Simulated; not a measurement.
# What HF and r²SCAN cost for C4H4F

C4H4F (SMILES C=C=C([CH2+])F) has 9 atoms, and is taken here with a charge of +1 and with spin multiplicity 1. A run at the r²SCAN-D4/def2-SVP level (90 basis functions) finished in 1.6 s, on 1 thread of an Intel Xeon Platinum 8488C (Sapphire Rapids). Every run below took under ten seconds.

Neighbour distances: C–F 1.32 Å, C–C 1.26 to 1.38 Å, C–H 1.08 to 1.09 Å. Single points, run with an electronic-structure code. Hardware for each run: 1 thread of an Intel Xeon Platinum 8488C (Sapphire Rapids).

| Method | Basis | Energy (hartree) | Wall time | Notes |
| --- | --- | --- | --- | --- |
| r²SCAN-D4 | def2-SVP (90 functions) | −253.93438 | 1.6 s | no search from other starts |
| HF | STO-3G (29 functions) | −249.61418 | 0.20 s |  |

No ratio is drawn from the two times, since the runs differ in settings.

The r²SCAN-D4/def2-SVP run was launched with `dft run input.yaml --threads 1 --pin off --max-ram 2610MiB --events-out events.jsonl --progress --plain --runs-dir runs`.

Each time is the wall time of a single run on a shared host, where other jobs can slow it. The times of the program are those of a development build of December 2026. Unless noted, its times include a search for a lower state from other starts. Results belong to these settings; their convergence is not shown here.
